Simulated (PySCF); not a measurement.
# What PBE and B3LYP cost for C2H11BN2

C2H11BN2 (SMILES CN[BH2-][NH2+]C) has 16 atoms, and is taken here as neutral and with spin multiplicity 1. An NMR calculation at the B3LYP/pcSseg-1 level (140 basis functions) took 12 s in PySCF, on 1 thread of an Arm Neoverse V1. Every run below took under a minute.

Neighbour distances include: C–N 1.44 to 1.46 Å, B–N 1.49 to 1.68 Å, N–H 1.01 to 1.02 Å, C–H 1.10 to 1.11 Å. NMR calculations, run with PySCF 2.14.0 (with in-house routines). Settings: pcSseg-1 (140 functions); density fitting. Hardware for each run: 1 thread of an Arm Neoverse V1.

| Method | Mean C shielding (ppm) | Mean H shielding (ppm) | HOMO–LUMO gap (eV) | Wall time |
| --- | --- | --- | --- | --- |
| BLYP | 141.4 | 29.16 | 3.91 | 18 s |
| PBE | 146.8 | 29.00 | 4.04 | 18 s |
| B3LYP | 146.0 | 29.24 | 5.69 | 12 s |
| PBE0 | 151.9 | 29.14 | 6.27 | 9.6 s |
| mPW1PW91 | 150.9 | 29.20 | 6.30 | 11 s |

On like hardware and at like settings, B3LYP took about 0.67 times as long as PBE. A ratio under one can come from fewer iterations or a quieter host. No ratio to PBE is drawn for PBE0 or mPW1PW91, because of possibly different loads on the hosts.

Times are wall-clock times, each measured once on a host shared with other jobs, which makes it rough. Results belong to these settings; their convergence is not shown here.
